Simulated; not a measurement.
# TiZn2N2 at 2 levels of theory: results, times and hardware

The system is a crystal of composition TiZn2N2. A run at the r²SCAN level (5 atoms, 12×12×12 k mesh) took 42 s, on 1 thread of an Intel Xeon 6975P-C (Granite Rapids). Every run below took under five minutes.

Starting cell: 5 atoms, space group R3m, edges of 6.071 Å, angles of 32.8°, 11.69 Å³ per atom. Relaxation of cell and atoms, run with an electronic-structure code. Further output: populations. Settings: plane waves to 420 eV with PAW; a 6×6×6 k mesh; spin-polarised. PBE took 89 s on 1 thread of an Intel Xeon 6975P-C (Granite Rapids). Result: relaxed volume 13.57 Å³/atom, gap 0.38 eV.

Another cell: 5 atoms, space group R3m, edges of 7.681 Å, angles of 24.5°, 13.73 Å³ per atom. Single point with forces and stress, computed with an electronic-structure code. Settings: plane waves to 500 eV with PAW; a 12×12×12 k mesh; no spin polarisation. r²SCAN took 42 s on 1 thread of an Intel Xeon 6975P-C (Granite Rapids). Result: gap 0.38 eV, pressure −3.2 GPa, largest force 0.260 eV/Å.

The r²SCAN run was launched with `dft run input.yaml --threads 1 --pin off --max-ram 2560MiB --backend cpu --events-out ev --progress --plain --runs-dir out`.

Each time is the wall time of a single run on a shared host, where other jobs can slow it. The program was a development build of December 2026, and later builds may differ in speed. Gaps are read on the k mesh, which can miss the band edges. Some runs may not have reached the lowest state. Results belong to these settings; their convergence is not shown here.
